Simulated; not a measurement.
# How long does r²SCAN take for YRh3B2?

The system is a crystal of composition YRh3B2. A relaxation of cell and atoms at the r²SCAN level (6 atoms, 9×9×12 k mesh) took 2.5 min, on 1 thread of an Arm Neoverse V1.

Starting cell: 6 atoms, space group P6/mmm, edges of 5.374, 5.374 and 3.148 Å, angles of 90°, 90° and 120°, 13.12 Å³ per atom. Relaxations of cell and atoms, computed with an electronic-structure code. Settings: no spin polarisation.
- PBE (plane waves to 420 eV with PAW; 12×12×12 mesh): 5.2 min on 1 thread of an Intel Xeon at 2.5 GHz (Skylake/Cascade Lake); relaxed volume 13.27 Å³/atom, no gap
- r²SCAN (plane waves to 500 eV with PAW; 9×9×12 mesh): 2.5 min on 1 thread of an Arm Neoverse V1; relaxed volume 13.08 Å³/atom, no gap

No ratio is drawn from the two times, since the runs differ in hardware and settings.

The r²SCAN run was launched with `dft run input.yaml --threads 1 --pin off --max-ram 2560MiB --backend cpu --events-out ev --progress --plain --runs-dir out`.

Each time is the wall time of a single run on a host shared with other jobs, which makes it rough. The times of the program are those of a development build of December 2026. Results belong to these settings; their convergence is not shown here.
